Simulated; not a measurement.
# The cost of calculations on C2HMgP

C2HMgP has 5 atoms, and is taken here as neutral and with spin multiplicity 3, which need not be its ground state. A run at the r²SCAN-D4/def2-SVP level (69 basis functions) took 4.5 s, on 1 thread of an Arm Neoverse V1. Every run below took under ten seconds.

Neighbour distances include: Mg–P 2.56 Å, C–P 1.70 Å, Mg–C 2.66 Å, C–C 1.22 Å. Single points, computed with an electronic-structure code. Settings: unrestricted. Each one ran with 1 thread of an Arm Neoverse V1.
- r²SCAN-D4 (def2-SVP, 69 functions; no search from other starts): 4.5 s; energy −617.80710 hartree
- HF (STO-3G, 29 functions): 0.24 s; energy −609.25305 hartree

No ratio is drawn from the two times, since the runs differ in settings. ⟨S²⟩ of the unrestricted determinant reaches 2.29, against 2.00 for a pure spin state.

The r²SCAN-D4/def2-SVP run was launched with `dft run input.yaml --threads 1 --pin off --max-ram 2610MiB --events-out events.jsonl --progress --plain --runs-dir runs`.

Each time is the wall time of a single run on a host shared with other jobs, which makes it rough. The program was a development build of December 2026, and later builds may differ in speed. Unless noted, its times include a search for a lower state from other starts. The results hold for the settings shown, and need not be converged.
